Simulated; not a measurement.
How long does CCSD(T) take for C2H2BSi?

C2H2BSi has 6 atoms, and is taken here as neutral and with spin multiplicity 2. A run at the CCSD(T)/def2-TZVPP level (163 basis functions) finished in 1.9 min, on 2 threads of an Arm Neoverse V1.

Neighbour distances: Si–C 1.70 Å, B–C 1.38 to 1.46 Å, Si–H 1.48 Å. Single points, run with an electronic-structure code. Settings: def2-TZVPP (163 functions); unrestricted. Each run used 2 threads of an Arm Neoverse V1.

Method     Energy (hartree)  Correlation energy (hartree)  Wall time  Notes
PBE-D4     −391.23611        –                             18 s
r²SCAN-D4  −391.43267        –                             35 s
B3LYP-D4   −391.55937        –                             13 s
PBE0-D4    −391.26181        –                             20 s
ωB97M-V    −391.45306        –                             36 s
CCSD(T)    −390.82229        −0.50266                      1.9 min    8 frozen orbitals

No ratio to PBE-D4 is drawn for the higher levels, because of different settings or searches for a lower state. ⟨S²⟩ of the unrestricted determinant reaches 1.77, against 0.75 for a pure spin state. The T1 diagnostic reaches 0.066, so coupled cluster is less dependable here than usual.

The CCSD(T) run was launched with:
    dft run in.yaml --threads 2 --pin off --events-out ev --progress --plain --max-ram 4352MiB

Each time is the wall time of a single run on a host shared with other jobs, which makes it rough. The times of the program are those of a development build of December 2026. Unless noted, its times include a search for a lower state from other starts. The results hold for the settings shown, and need not be converged.
